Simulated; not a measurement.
# Timings for GeSiHO: PBE, CCSDT(Q) and more

GeSiHO has 4 atoms, and is taken here as neutral and with spin multiplicity 2. A run at the CCSDT(Q)/cc-pVDZ level (64 basis functions) took 6.3 min, on 1 thread of an Arm Neoverse V1. Every run below took under ten minutes.

Neighbour distances: Ge–Si 2.35 Å, Ge–O 2.10 Å, Si–O 1.80 Å, O–H 0.96 Å. Single points, computed with an electronic-structure code. Hardware for each run: 1 thread of an Arm Neoverse V1.

| Method | Basis | Energy (hartree) | Correlation energy (hartree) | Dipole (D) | Wall time | Notes |
| --- | --- | --- | --- | --- | --- | --- |
| PBE | cc-pVDZ (64 functions) | −2441.71324 | – | – | 4.4 s | unrestricted |
| r²SCAN | cc-pVDZ (64 functions) | −2442.17012 | – | 1.44 | 14 s | unrestricted; also forces |
| HF | cc-pVDZ (64 functions) | −2439.66941 | – | – | 8.0 s | unrestricted |
| B3LYP | cc-pVDZ (64 functions) | −2442.31144 | – | – | 6.0 s | unrestricted |
| r²SCAN0 | cc-pVDZ (64 functions) | −2442.13286 | – | – | 20 s | unrestricted |
| ωB97X-V | cc-pVDZ (64 functions) | −2441.96877 | – | – | 23 s | unrestricted |
| B2PLYP | cc-pVDZ (64 functions) | −2441.64031 | – | – | 9.5 s | 20 frozen orbitals; unrestricted |
| MP2 | cc-pVDZ (64 functions) | −2439.99535 | −0.32593 | – | 15 s | 20 frozen orbitals; unrestricted; also forces |
| RPA@PBE | cc-pVDZ (64 functions) | −2440.18773 | −0.56031 | – | 7.0 s | 20 frozen orbitals; unrestricted |
| FIC-NEVPT4(SD)(5,5) | STO-3G (33 functions) | −2411.79005 | – | – | 3.6 s | frozen core; restricted open-shell |
| CCSD(T) | cc-pVDZ (64 functions) | −2440.04470 | −0.37888 | – | 24 s | 20 frozen orbitals; restricted open-shell; also forces |
| CCSDT(Q) | cc-pVDZ (64 functions) | −2440.04770 | −0.37828 | – | 6.3 min | 20 frozen orbitals; unrestricted |

No ratio to PBE/cc-pVDZ is drawn for the higher levels, because of different settings or searches for a lower state. ⟨S²⟩ of the unrestricted determinant reaches 0.96, against 0.75 for a pure spin state. The T1 diagnostic reaches 0.063, so coupled cluster is less dependable here than usual.

The CCSDT(Q)/cc-pVDZ run was launched with `dft run in.yaml --threads 1 --pin off --events-out ev --progress --plain --max-ram 2393MiB`.

Times are wall-clock times, each measured once on a host shared with other jobs, which makes it rough. The program was a development build of December 2026, and later builds may differ in speed. Unless noted, its times include a search for a lower state from other starts. Results belong to these settings; their convergence is not shown here.
